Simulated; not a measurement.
How long does CCSD(T) take for C4H4BNO2?

C4H4BNO2 (SMILES Bc1ncoc1C=O) has 12 atoms, and is taken here as neutral and with spin multiplicity 1. A run at the CCSD(T)/def2-SVP level (132 basis functions) needed 59 s, on 2 threads of an Intel Xeon at 2.5 GHz (Skylake/Cascade Lake).

Neighbour distances include: C–O 1.21 to 1.36 Å, C–N 1.29 to 1.40 Å, C–C 1.39 to 1.47 Å, B–C 1.54 Å. Single points, run with an electronic-structure code. Hardware for each run: 2 threads of an Intel Xeon at 2.5 GHz (Skylake/Cascade Lake).

Method   Basis                       Energy (hartree)  Correlation energy (hartree)  Wall time  Notes
MP2      def2-TZVPP (304 functions)  −384.12889        −1.36623                      30 s       8 frozen orbitals
CCSD(T)  def2-SVP (132 functions)    −383.50680        −1.18940                      59 s       8 frozen orbitals

No ratio is drawn from the two times, since the runs differ in settings.

Another geometry was used too. Neighbour distances include: C–O 1.20 to 1.35 Å, C–N 1.29 to 1.37 Å, C–C 1.40 to 1.46 Å, B–C 1.54 Å. Single point, computed with an electronic-structure code. Settings: def2-SVP (132 functions); no search from other starts. r²SCAN-D4 took 5.4 s on 2 threads of an Intel Xeon at 2.5 GHz (Skylake/Cascade Lake). Result: energy −384.33381 hartree, HOMO–LUMO gap 2.79 eV.

The CCSD(T)/def2-SVP run was launched with:
    dft run input.yaml --threads 2 --pin off --max-ram 5220MiB --events-out events.jsonl --progress --plain --runs-dir runs

Each time is the wall time of a single run on a shared host, where other jobs can slow it. The program was a development build of December 2026, and later builds may differ in speed. Unless noted, its times include a search for a lower state from other starts. Results belong to these settings; their convergence is not shown here.
